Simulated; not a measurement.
# How long does r²SCAN take for GaAs3?

The system is a crystal of composition GaAs3. A run at the r²SCAN level (4 atoms, 12×12×6 k mesh) finished in 82 s, on 1 thread of an Arm Neoverse V2. Every run below took under five minutes.

Cell: 4 atoms, space group P3m1, edges of 3.966, 3.966 and 6.789 Å, angles of 90°, 90° and 120°, 23.12 Å³ per atom. Single points with forces and stress, computed with an electronic-structure code. Settings: a 12×12×6 k mesh; no spin polarisation. Each one ran with 1 thread of an Arm Neoverse V2.
- PBE (plane waves to 420 eV with PAW; also bands on a path, DOS, Bader charges and populations): 2.4 min; gap 0.13 eV, pressure 0.0 GPa, largest force 0.005 eV/Å
- r²SCAN (plane waves to 500 eV with PAW): 82 s; gap 0.28 eV, pressure −2.2 GPa, largest force 0.284 eV/Å

No ratio is drawn from the two times, since the runs differ in settings.

The r²SCAN run was launched with `dft run input.yaml --threads 1 --pin off --max-ram 2560MiB --backend cpu --events-out ev --progress --plain --runs-dir out`.

Each time is the wall time of a single run on a host shared with other jobs, which makes it rough. The times of the program are those of a development build of December 2026. Gaps are read on the k mesh, which can miss the band edges. Results belong to these settings; their convergence is not shown here.
